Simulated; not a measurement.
# Timings for AlSi2NH7: HF and r²SCAN

AlSi2NH7 has 11 atoms, and is taken here with a charge of +1 and with spin multiplicity 1. A run at the r²SCAN-D4/def2-SVP level (103 basis functions) took 1.0 s, on 2 threads of an Intel Xeon 6975P-C (Granite Rapids).

Neighbour distances include: Al–Si 2.53 Å, Si–N 1.66 Å, Al–N 1.93 Å, Si–H 1.45 to 1.48 Å. Single points, computed with an electronic-structure code. Each one ran with 2 threads of an Intel Xeon 6975P-C (Granite Rapids).

| Method | Basis | Energy (hartree) | HOMO–LUMO gap (eV) | Wall time | Notes |
| --- | --- | --- | --- | --- | --- |
| r²SCAN-D4 | def2-SVP (103 functions) | −879.64928 | 2.26 | 1.0 s | no search from other starts |
| HF | STO-3G (39 functions) | −867.85961 | – | 0.12 s |  |

No ratio is drawn from the two times, since the runs differ in settings.

The r²SCAN-D4/def2-SVP run was launched with `dft run input.yaml --threads 2 --pin off --max-ram 4350MiB --events-out events.jsonl --progress --plain --runs-dir runs`.

Times are wall-clock times, each measured once on a shared host, where other jobs can slow it. The times of the program are those of a development build of December 2026. Unless noted, its times include a search for a lower state from other starts. Results belong to these settings; their convergence is not shown here.
